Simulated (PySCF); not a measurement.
# The cost of calculations on C6H8FNO2

C6H8FNO2 (SMILES COc1c[nH]c(F)c1OC) has 18 atoms, and is taken here as neutral and with spin multiplicity 1. An NMR calculation at the PBE0/pcSseg-1 level (210 basis functions) finished in 35 s in PySCF, on 1 thread of an Arm Neoverse V1. Every run below took under a minute.

Neighbour distances include: C–F 1.34 Å, C–O 1.36 to 1.42 Å, C–N 1.36 to 1.38 Å, C–C 1.37 to 1.43 Å. NMR calculation, computed with PySCF 2.14.0 (with in-house routines). Settings: pcSseg-1 (210 functions); density fitting; continuum solvent, dimethylsulfoxide. LC-ωPBE took 40 s on 1 thread of an Arm Neoverse V1. Result: mean C shielding 86.4 ppm, mean H shielding 26.87 ppm, HOMO–LUMO gap 11.81 eV.

Another geometry was used too. Neighbour distances include: C–F 1.35 Å, C–O 1.36 to 1.41 Å, C–N 1.36 to 1.37 Å, C–C 1.37 to 1.43 Å. NMR calculation with field gradients, computed with PySCF 2.14.0 (with in-house routines). Settings: pcSseg-1 (210 functions); density fitting. PBE0 took 35 s on 1 thread of an Arm Neoverse V1. Result: mean C shielding 84.8 ppm, mean H shielding 27.14 ppm, HOMO–LUMO gap 6.85 eV.

Each time is the wall time of a single run on a shared host, where other jobs can slow it. Results belong to these settings; their convergence is not shown here.
